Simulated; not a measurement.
# Timings for SiAsPH: HF and r²SCAN

SiAsPH (SMILES [Si-]#[As]=P) has 4 atoms, and is taken here with a charge of −1 and with spin multiplicity 1. A run at the r²SCAN-D4/def2-SVPD level (94 basis functions) took 6.9 s, on 1 thread of an AMD EPYC (Zen 3). Every run below took under ten seconds.

Neighbour distances: As–P 2.11 Å, Si–As 1.92 Å, P–H 1.41 Å. Single points, run with an electronic-structure code. Each one ran with 1 thread of an AMD EPYC (Zen 3).

| Method | Basis | Energy (hartree) | Wall time | Notes |
| --- | --- | --- | --- | --- |
| r²SCAN-D4 | def2-SVPD (94 functions) | −2866.75927 | 6.9 s | no search from other starts |
| HF | STO-3G (37 functions) | −2832.08216 | 1.8 s |  |

No cost ratio is given, since the runs differ in settings. A busy host probably lengthened the run of r²SCAN-D4/def2-SVPD.

The r²SCAN-D4/def2-SVPD run was launched with `dft run input.yaml --threads 1 --pin off --max-ram 2610MiB --events-out events.jsonl --progress --plain --runs-dir runs`.

Each time is the wall time of a single run on a shared host, where other jobs can slow it. The times of the program are those of a development build of December 2026. Unless noted, its times include a search for a lower state from other starts. The results hold for the settings shown, and need not be converged.
